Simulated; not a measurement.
The cost of calculations on CH3BCuF

CH3BCuF (SMILES C[B+][Cu-][F]) has 7 atoms, and is taken here as neutral and with spin multiplicity 1. A run at the r²SCAN-D4/def2-SVP level (88 basis functions) took 1.5 s, on 2 threads of an Intel Xeon Platinum 8488C (Sapphire Rapids). Every run below took under ten seconds.

Neighbour distances: Cu–F 1.68 Å, Cu–B 1.85 Å, B–C 1.51 Å, C–H 1.09 Å. Single points, computed with an electronic-structure code. Each one ran with 2 threads of an Intel Xeon Platinum 8488C (Sapphire Rapids).

Method     Basis                    Energy (hartree)  HOMO–LUMO gap (eV)  Wall time  Notes
r²SCAN-D4  def2-SVP (88 functions)  −1804.64501       2.96                1.5 s      no search from other starts
HF         STO-3G (36 functions)    −1781.78860       –                   4.8 s

No cost ratio is given, since the runs differ in settings.

The r²SCAN-D4/def2-SVP run was launched with:
    dft run input.yaml --threads 2 --pin off --max-ram 4350MiB --events-out events.jsonl --progress --plain --runs-dir runs

Each time is the wall time of a single run on a host shared with other jobs, which makes it rough. The program was a development build of December 2026, and later builds may differ in speed. Unless noted, its times include a search for a lower state from other starts. Results belong to these settings; their convergence is not shown here.
